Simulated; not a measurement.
# Timings for H3OBr2: PBE, CCSD(T) and more

H3OBr2 (SMILES BrBr.[OH3+]) has 6 atoms, and is taken here with a charge of +1 and with spin multiplicity 1. A run at the CCSD(T)/def2-TZVPPD level (205 basis functions) took 37 s, on 4 threads of an AMD EPYC 9R45 (Zen 5). Every run below took under a minute.

Neighbour distances: Br–Br 2.29 Å, O–H 0.97 to 1.05 Å. No bond of normal length joins H3O and Br2, which come within 1.98 Å. Single points, computed with an electronic-structure code. Each run used 4 threads of an AMD EPYC 9R45 (Zen 5).

| Method | Basis | Energy (hartree) | Correlation energy (hartree) | HOMO–LUMO gap (eV) | Wall time | Notes |
| --- | --- | --- | --- | --- | --- | --- |
| BLYP-D4 | def2-TZVPPD (205 functions) | −5225.11520 | – | – | 0.80 s |  |
| PBE-D4 | def2-TZVPPD (205 functions) | −5224.22182 | – | – | 0.70 s |  |
| B97M-V | def2-TZVPPD (205 functions) | −5224.11408 | – | – | 2.4 s |  |
| r²SCAN-D4 | def2-TZVPPD (205 functions) | −5224.99884 | – | – | 1.2 s |  |
| HF | STO-3G (44 functions) | −5164.68628 | – | – | 0.10 s |  |
| B3LYP-D4 | def2-TZVPPD (205 functions) | −5225.13224 | – | – | 1.1 s |  |
| HSE06-D4 | def2-TZVPPD (205 functions) | −5224.40091 | – | – | 1.1 s |  |
| PBE0-D4 | def2-TZVPPD (205 functions) | −5224.39529 | – | 4.53 | 1.1 s |  |
| B2PLYP | def2-TZVPPD (205 functions) | −5224.24998 | – | – | 1.9 s | 19 frozen orbitals |
| MP2 | def2-QZVPPD (361 functions) | −5222.75212 | −1.47175 | – | 6.0 s | 19 frozen orbitals |
| CCSD(T) | def2-TZVPPD (205 functions) | −5222.04246 | −0.86433 | – | 37 s | 19 frozen orbitals |

With matching settings and hardware, PBE0-D4/def2-TZVPPD took about 0.45 times as long as B97M-V/def2-TZVPPD, B2PLYP/def2-TZVPPD about 0.81 times and CCSD(T)/def2-TZVPPD about 16 times. A ratio under one can come from fewer iterations or a quieter host. No ratio to B97M-V/def2-TZVPPD is drawn for MP2/def2-QZVPPD, since the runs differ in settings.

The CCSD(T)/def2-TZVPPD run was launched with `dft run in.yaml --threads 4 --pin off --events-out ev --progress --plain --max-ram 9574MiB`.

Each time is the wall time of a single run on a shared host, where other jobs can slow it. The times of the program are those of a development build of December 2026. Unless noted, its times include a search for a lower state from other starts. Results belong to these settings; their convergence is not shown here.
